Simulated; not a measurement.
Timings for CH4O3Si: LDA, CCSD(T) and more

CH4O3Si has 9 atoms, and is taken here as neutral and with spin multiplicity 1. A run at the CCSD(T)/def2-TZVPP level (222 basis functions) needed 3.3 min, on 2 threads of an Intel Xeon Platinum 8259CL (Cascade Lake). Every run below took under five minutes.

Neighbour distances include: Si–O 1.62 to 1.66 Å, Si–C 2.16 Å, C–O 1.43 Å, Si–H 1.47 Å. Single points, computed with an electronic-structure code. Each run used 2 threads of an Intel Xeon Platinum 8259CL (Cascade Lake).

Method        Basis                       Energy (hartree)  Correlation energy (hartree)  HOMO–LUMO gap (eV)  Dipole (D)  Wall time  Notes
LDA           def2-TZVPP (222 functions)  −552.78683        –                             6.29                –           3.4 s
BLYP-D4       def2-TZVPP (222 functions)  −555.87023        –                             6.46                –           4.8 s
B97M-V        def2-TZVPP (222 functions)  −555.77034        –                             7.16                –           18 s
r²SCAN-D4     def2-TZVPP (222 functions)  −555.75815        –                             7.22                1.16        11 s       also forces
CAM-B3LYP-D4  def2-TZVPP (222 functions)  −555.83829        –                             11.30               –           9.0 s
HSE06-D4      def2-TZVPP (222 functions)  −555.49107        –                             8.18                –           8.0 s
PBE0-D4       def2-TZVPP (222 functions)  −555.50987        –                             8.96                –           7.0 s
PBE-QIDH      def2-TZVPP (222 functions)  −555.38875        –                             –                   –           15 s       9 frozen orbitals
MP2           def2-QZVPP (418 functions)  −555.04945        −1.06194                      –                   –           52 s       9 frozen orbitals
RPA@PBE       def2-TZVPP (222 functions)  −555.43295        −1.53245                      –                   –           12 s       9 frozen orbitals
CCSD(T)       def2-TZVPP (222 functions)  −555.00549        −1.04029                      –                   –           3.3 min    9 frozen orbitals

At the same numerical settings on the same kind of machine, PBE-QIDH/def2-TZVPP took about 4.3 times as long as LDA/def2-TZVPP, RPA@PBE/def2-TZVPP about 3.4 times and CCSD(T)/def2-TZVPP about 59 times. No ratio to LDA/def2-TZVPP is drawn for r²SCAN-D4/def2-TZVPP or MP2/def2-QZVPP, since the runs differ in settings.

The CCSD(T)/def2-TZVPP run was launched with:
    dft run in.yaml --threads 2 --pin off --events-out ev --progress --plain --max-ram 4352MiB

Times are wall-clock times, each measured once on a host shared with other jobs, which makes it rough. The program was a development build of December 2026, and later builds may differ in speed. Unless noted, its times include a search for a lower state from other starts. Results belong to these settings; their convergence is not shown here.
